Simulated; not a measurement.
# MgSi32C32: results and run times by method

The system is a supercell of composition MgSi32C32 with a charge of −1 per cell. A run at the HSE06 level (65 atoms, 1×1×1 shifted k mesh) needed 14 s, on one NVIDIA GB200 GPU and 8 threads of an Arm Neoverse V2.

Cell: 65 atoms, edges of 8.714 Å, angles of 90°, 10.18 Å³ per atom. Single point with forces, populations and analysis of states, computed with an electronic-structure code. Settings: plane waves to 420 eV with PAW; a 1×1×1 shifted k mesh; spin-polarised; symmetry off; total moment held. HSE06 took 14 s on one NVIDIA GB200 GPU and 8 threads of an Arm Neoverse V2. Result: largest force 0.095 eV/Å.

At one k point in this cell, the results of HSE06 may be off.

Starting cell: 65 atoms, edges of 8.714 Å, angles of 90°, 10.18 Å³ per atom. Its atoms' positions may differ from those above. Relaxation of the atoms, computed with an electronic-structure code. Further output: populations. Settings: plane waves to 420 eV with PAW; a 1×1×1 shifted k mesh; spin-polarised; symmetry off. PBEsol took 37 s on 7 threads of an Arm Neoverse V2. Result: gap 0.20 eV, net moment 3.00 μB.

The HSE06 run was launched with `dft run in.yaml --threads 8 --pin off --max-ram 118750MiB --runs-dir r --events-out ev --progress --plain --backend cuda --devices 0, --max-vram 170GiB`.

Each time is the wall time of a single run on a host shared with other jobs, which makes it rough. Other jobs may have used the GPU too. The times of the program are those of a development build of December 2026. With spin, its times can include a search for a lower state. Gaps lie between the cell's highest filled and lowest empty level on the k mesh. The 1×1×1 mesh is coarse, and a denser one would cost more. Some runs may not have reached the lowest state. Results belong to these settings; their convergence is not shown here.
